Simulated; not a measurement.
# Mg2Te: results and run times by method

Mg2Te has 3 atoms, and is taken here as neutral and with spin multiplicity 5, which need not be its ground state. A run at the CCSD(T)/def2-TZVPP level (114 basis functions) needed 13 s, on 4 threads of an Arm Neoverse V2, building on an earlier run. Every run below took under a minute.

Neighbour distances: Mg–Te 2.90 Å. Single points, computed with an electronic-structure code. Settings: unrestricted. Each run used 4 threads of an Arm Neoverse V2.

| Method | Basis | Energy (hartree) | Correlation energy (hartree) | Wall time | Notes |
| --- | --- | --- | --- | --- | --- |
| PBE-D4 | def2-TZVP (114 functions) | −667.87364 | – | 1.5 s | no search from other starts; core potential; started from an earlier run |
| revPBE-D4 | def2-TZVP (114 functions) | −668.09144 | – | 1.4 s | no search from other starts; core potential; started from an earlier run |
| r²SCAN-D4 | def2-TZVP (114 functions) | −668.18057 | – | 3.9 s | no search from other starts; core potential; started from an earlier run |
| HF | STO-3G (45 functions) | −6941.07209 | – | 0.25 s | no search from other starts |
| BHLYP-D4 | def2-TZVP (114 functions) | −668.07196 | – | 2.3 s | no search from other starts; core potential; started from an earlier run |
| HSE06-D4 | def2-TZVP (114 functions) | −667.91842 | – | 2.2 s | no search from other starts; core potential; started from an earlier run |
| PBE0-D4 | def2-TZVP (114 functions) | −667.93070 | – | 5.5 s | core potential; started from an earlier run |
| B2PLYP | def2-TZVP (114 functions) | −667.80462 | – | 2.7 s | 6 frozen orbitals; no search from other starts; core potential; started from an earlier run |
| MP2 | def2-TZVP (114 functions) | −667.00174 | −0.78284 | 1.2 s | 6 frozen orbitals; no search from other starts; core potential; started from an earlier run |
| RPA@PBE | def2-TZVP (114 functions) | −667.30724 | −1.11980 | 2.7 s | 6 frozen orbitals; no search from other starts; core potential; started from an earlier run |
| CCSD(T) | def2-TZVPP (114 functions) | −667.01332 | −0.79442 | 13 s | 6 frozen orbitals; no search from other starts; core potential; started from an earlier run |

No ratio to PBE-D4/def2-TZVP is drawn for the higher levels, because of different settings or a start from an earlier run.

The CCSD(T)/def2-TZVPP run was launched with `dft run in.yaml --threads 4 --pin off --events-out ev --progress --plain --max-ram 3916MiB`.

Each time is the wall time of a single run on a host shared with other jobs, which makes it rough. The times of the program are those of a development build of December 2026. Unless noted, its times include a search for a lower state from other starts. Results belong to these settings; their convergence is not shown here.
